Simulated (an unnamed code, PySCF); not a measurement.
# The cost of calculations on C3H8GeO2Si

C3H8GeO2Si (SMILES C#[C][GeH]([O]C)[O][SiH3]) has 15 atoms, and is taken here as neutral and with spin multiplicity 1.

Neighbour distances include: Ge–O 1.74 Å, Ge–C 1.91 Å, Si–O 1.62 Å, C–O 1.41 Å. Single points, computed with the unnamed code. Hardware for each run: 4 threads of an Arm Neoverse V1.
- r²SCAN-D4 (def2-SVP, 160 functions; no search from other starts): 2.5 s; energy −2635.32659 hartree
- HF (STO-3G, 60 functions): 0.34 s; energy −2601.90400 hartree

No cost ratio is given, since the runs differ in settings.

Another geometry was used too. Neighbour distances include: Ge–O 1.74 to 1.75 Å, Ge–C 1.90 Å, Si–O 1.62 Å, C–O 1.41 Å. NMR calculation with field gradients, computed with PySCF 2.14.0 (with in-house routines). Settings: pcSseg-1 (190 functions); density fitting; PBE0. Result: mean C shielding 106.5 ppm, mean H shielding 27.33 ppm, HOMO–LUMO gap 7.84 eV.

The r²SCAN-D4/def2-SVP run was launched with `dft run input.yaml --threads 4 --pin off --max-ram 7830MiB --events-out events.jsonl --progress --plain --runs-dir runs`.

Times are wall-clock times, each measured once on a host shared with other jobs, which makes it rough. The unnamed code was a development build of December 2026, and later builds may differ in speed. Unless noted, its times include a search for a lower state from other starts. The results hold for the settings shown, and need not be converged.
